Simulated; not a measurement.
# How long does PBE0 take for C11H12N4?

C11H12N4 has 27 atoms, and is taken here with a charge of −1 and with spin multiplicity 2. A run at the PBE0-D4/def2-SVP level (270 basis functions) took 6.5 s, on 6 threads of an Intel Xeon 6975P-C (Granite Rapids), building on an earlier run. Every run below took under ten seconds.

Neighbour distances: C–N 1.32 to 1.45 Å, C–C 1.38 to 1.45 Å, C–H 1.10 to 1.13 Å. Single points, computed with an electronic-structure code. Settings: def2-SVP (270 functions); unrestricted; no search from other starts; started from an earlier run. Each one ran with 6 threads of an Intel Xeon 6975P-C (Granite Rapids).

| Method | Energy (hartree) | Wall time |
| --- | --- | --- |
| PBE-D4 | −644.17121 | 3.9 s |
| PBE0-D4 | −644.20448 | 6.5 s |

No cost ratio is given, because of a start from an earlier run. The highest filled level lies above zero in at least one run, where the extra charge is then held only by the finite basis.

The PBE0-D4 run was launched with `dft run in.yaml --threads 6 --pin off --events-out ev --progress --plain --max-ram 7833MiB`.

Each time is the wall time of a single run on a shared host, where other jobs can slow it. The times of the program are those of a development build of December 2026. Results belong to these settings; their convergence is not shown here.
